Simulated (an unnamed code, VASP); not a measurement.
What HSE06 cost for K10F10

The system is a slab of composition K10F10. A run at the HSE06 level (20 atoms, 4×4×1 k mesh) needed 10 s in the unnamed code, on one NVIDIA GB200 GPU and 8 threads of an Arm Neoverse V2.

Cell: 20 atoms, edges of 3.752, 3.752 and 36.877 Å, angles of 90°. Single point with forces, populations and analysis of states, computed with the unnamed code. Settings: plane waves to 420 eV with PAW; a 4×4×1 k mesh; no spin polarisation. HSE06 took 10 s on one NVIDIA GB200 GPU and 8 threads of an Arm Neoverse V2. Result: gap 6.93 eV, largest force 0.075 eV/Å.

The cell is the same as above. Single point with forces and stress, run with VASP 6.6.1. Settings: plane waves to 520 eV with PAW (F, K_sv); a 6×6×1 k mesh; no spin polarisation. PBEsol result: gap 5.37 eV, largest force 0.020 eV/Å.

The HSE06 run was launched with:
    dft run in.yaml --threads 8 --pin off --max-ram 118750MiB --runs-dir r --events-out ev --progress --plain --backend cuda --devices 0, --max-vram 170GiB

Each time is the wall time of a single run on a host shared with other jobs, which makes it rough. Other jobs may have used the GPU too. The times of the unnamed code are those of a development build of December 2026. Gaps lie between the cell's highest filled and lowest empty level on the k mesh. The results hold for the settings shown, and need not be converged.
